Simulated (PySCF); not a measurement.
# C6H9FO at 2 levels of theory: results, times and hardware

C6H9FO (SMILES CC1CC(F)CC1=O) has 17 atoms, and is taken here as neutral and with spin multiplicity 1. A TDDFT calculation at the PBE0/def2-SVPD level (238 basis functions) took 38 s in PySCF, on 1 thread of an Arm Neoverse V2. Every run below took under a minute.

Neighbour distances: C–F 1.38 Å, C–O 1.20 Å, C–C 1.52 to 1.53 Å, C–H 1.09 to 1.10 Å. TDDFT calculations with polarisability, run with PySCF 2.14.0 (with in-house routines). Settings: density fitting. Each one ran with 1 thread of an Arm Neoverse V2.
- PW91 (3-21G, 90 functions; 1 singlet and 2 triplets; also fields on a grid): 14 s; lowest singlet excitation 4.10 eV, HOMO–LUMO gap 3.85 eV
- PBE0 (def2-SVPD, 238 functions; 6 singlets and 2 triplets): 38 s; lowest singlet excitation 4.24 eV, HOMO–LUMO gap 6.44 eV

No ratio is drawn from the two times, since the runs differ in settings.

Times are wall-clock times, each measured once on a host shared with other jobs, which makes it rough. The results hold for the settings shown, and need not be converged.
